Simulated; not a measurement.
# What r²SCAN and CCSD(T) cost for C5H5ClN2O

C5H5ClN2O (SMILES Cn1cnc(C=O)c1Cl) has 14 atoms, and is taken here as neutral and with spin multiplicity 1. A run at the CCSD(T)/def2-SVP level (155 basis functions) finished in 71 s, on 4 threads of an Arm Neoverse V1. Every run below took under five minutes.

Neighbour distances include: C–Cl 1.71 Å, C–O 1.21 Å, C–N 1.31 to 1.45 Å, C–C 1.39 to 1.47 Å. Single points, run with an electronic-structure code. Each one ran with 4 threads of an Arm Neoverse V1.

| Method | Basis | Energy (hartree) | Correlation energy (hartree) | Wall time | Notes |
| --- | --- | --- | --- | --- | --- |
| MP2 | def2-TZVPP (360 functions) | −837.25436 | −1.61389 | 21 s | 13 frozen orbitals |
| CCSD(T) | def2-SVP (155 functions) | −836.44706 | −1.39108 | 71 s | 13 frozen orbitals |

No ratio is drawn from the two times, since the runs differ in settings.

Another geometry was used too. Neighbour distances include: C–Cl 1.69 Å, C–O 1.21 Å, C–N 1.30 to 1.44 Å, C–C 1.39 to 1.45 Å. Single point, computed with an electronic-structure code. Settings: def2-SVP (155 functions); no search from other starts. r²SCAN-D4 took 3.6 s on 4 threads of an Arm Neoverse V1. Result: energy −837.79752 hartree.

The CCSD(T)/def2-SVP run was launched with `dft run input.yaml --threads 4 --pin off --max-ram 7830MiB --events-out events.jsonl --progress --plain --runs-dir runs`.

Times are wall-clock times, each measured once on a shared host, where other jobs can slow it. The times of the program are those of a development build of December 2026. Unless noted, its times include a search for a lower state from other starts. Results belong to these settings; their convergence is not shown here.
